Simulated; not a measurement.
CaY2Te4 at 2 levels of theory: results, times and hardware

The system is a crystal of composition CaY2Te4. A relaxation of cell and atoms at the r²SCAN+rVV10 level (7 atoms, 6×6×6 k mesh) took 5.0 min, on 4 threads of an Arm Neoverse V1. Every run below took under ten minutes.

Starting cell: 7 atoms, space group R3m, edges of 14.331 Å, angles of 17.2°, 32.12 Å³ per atom. Relaxation of cell and atoms, run with an electronic-structure code. Settings: plane waves to 500 eV with PAW; a 6×6×6 k mesh; no spin polarisation. r²SCAN+rVV10 took 5.0 min on 4 threads of an Arm Neoverse V1. Result: relaxed volume 33.71 Å³/atom, no gap.

Starting cell: 7 atoms, space group P1, edges of 14.244, 14.223 and 14.257 Å, angles of 17.3°, 17° and 17.5°, 31.70 Å³ per atom. Relaxation of cell and atoms, run with an electronic-structure code. Further output: fields on a grid. Settings: plane waves to 420 eV with PAW; a 6×6×6 k mesh; no spin polarisation. PBEsol took 6.4 min on 4 threads of an Arm Neoverse V1. Result: relaxed volume 32.12 Å³/atom, no gap.

The r²SCAN+rVV10 run was launched with:
    dft run input.yaml --threads 4 --pin off --max-ram 4608MiB --backend cpu --events-out ev --progress --plain --runs-dir out

Each time is the wall time of a single run on a host shared with other jobs, which makes it rough. The times of the program are those of a development build of December 2026. Results belong to these settings; their convergence is not shown here.
